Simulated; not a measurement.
# The cost of calculations on Si52N2

The system is a supercell of composition Si52N2 with a charge of +1 per cell. A run at the HSE06 level (54 atoms, 1×1×1 shifted k mesh) finished in 40 s, on one NVIDIA H100 GPU and 2 threads of an AMD EPYC 7R13 (Zen 3), building on an earlier run.

Cell: 54 atoms, edges of 11.603 Å, angles of 60°, 20.46 Å³ per atom. Single points with forces, computed with an electronic-structure code. Settings: spin-polarised; total moment held. Each run used one NVIDIA H100 GPU and 2 threads of an AMD EPYC 7R13 (Zen 3).
- r²SCAN (plane waves to 500 eV with PAW (an earlier set); 2×2×2 shifted mesh): 5.4 s; no gap, largest force 0.089 eV/Å, net moment 1.00 μB
- HSE06 (plane waves to 420 eV with PAW (an earlier set); 1×1×1 shifted mesh; started from an earlier run; also populations, field gradients and analysis of states): 40 s; gap 0.30 eV, largest force 0.316 eV/Å, net moment 1.00 μB

No cost ratio is given, since the runs differ in settings. At one k point in this cell, the results of HSE06 may be off.

Each time is the wall time of a single run on a host shared with other jobs, which makes it rough. Other jobs may have used the GPU too. The times of the program are those of a development build of December 2026. With spin, its times can include a search for a lower state. Gaps lie between the cell's highest filled and lowest empty level on the k mesh. The results hold for the settings shown, and need not be converged.
